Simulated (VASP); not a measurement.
# What PBE and r²SCAN cost for WAl3B2

The system is a crystal of composition WAl3B2. A run at the r²SCAN level (6 atoms, 10×10×6 k mesh) finished in 17 min in VASP, with 1 MPI rank on an Intel Xeon.

Cell: 6 atoms, space group Cm, edges of 4.913, 4.913 and 6.260 Å, angles of 126.8°, 126.8° and 38.5°, 12.10 Å³ per atom. Single points with forces and stress, computed with VASP 6.6.1. Settings: a 10×10×6 k mesh; no spin polarisation.

| Method | Basis | Gap (eV) | Pressure (GPa) | Largest force (eV/Å) | Wall time | Hardware | Notes |
| --- | --- | --- | --- | --- | --- | --- | --- |
| PBE | PAW (Al, B, W_sv), 520 eV | none | 0.0 | 0.007 | 14 min | 1 MPI rank, Intel Xeon Platinum 8259CL (Cascade Lake) |  |
| r²SCAN | PAW (Al, B, W_sv), 550 eV | none | −3.1 | 0.064 | 17 min | 1 MPI rank, Intel Xeon | also fields on a grid |

No ratio is drawn from the two times, since the runs differ in hardware and settings. The time of r²SCAN includes a first step with PBE, which took 5.2 min.

Each step of the r²SCAN run was launched with `mpirun -np 1 vasp_std > vasp.out`.

Each time is the wall time of a single run on a shared host, where other jobs can slow it. Results belong to these settings; their convergence is not shown here.
